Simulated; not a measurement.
# The cost of calculations on Ti3AuH3

The system is a crystal of composition Ti3AuH3. A run at the r²SCAN level (14 atoms, 6×6×6 k mesh) finished in 29 s, on 1 thread of an Intel Xeon Platinum 8488C (Sapphire Rapids). Every run below took under a minute.

Cell: 14 atoms, space group Pm-3n, edges of 5.274 Å, angles of 90°, 10.48 Å³ per atom. Single points with forces and stress, run with an electronic-structure code. Settings: no spin polarisation.

| Method | Basis | k mesh | Gap (eV) | Pressure (GPa) | Wall time | Hardware | Notes |
| --- | --- | --- | --- | --- | --- | --- | --- |
| PBE | PAW, 420 eV | 4×4×4 | none | 1.9 | 4.1 s | 1 thread, Intel Xeon 6975P-C (Granite Rapids) |  |
| r²SCAN | PAW, 500 eV | 6×6×6 | none | −0.4 | 29 s | 1 thread, Intel Xeon Platinum 8488C (Sapphire Rapids) | also populations, fields on a grid and field gradients |

No ratio is drawn from the two times, since the runs differ in hardware and settings.

The r²SCAN run was launched with `dft run input.yaml --threads 1 --pin off --max-ram 2560MiB --backend cpu --events-out ev --progress --plain --runs-dir out`.

Each time is the wall time of a single run on a shared host, where other jobs can slow it. The times of the program are those of a development build of December 2026. Results belong to these settings; their convergence is not shown here.
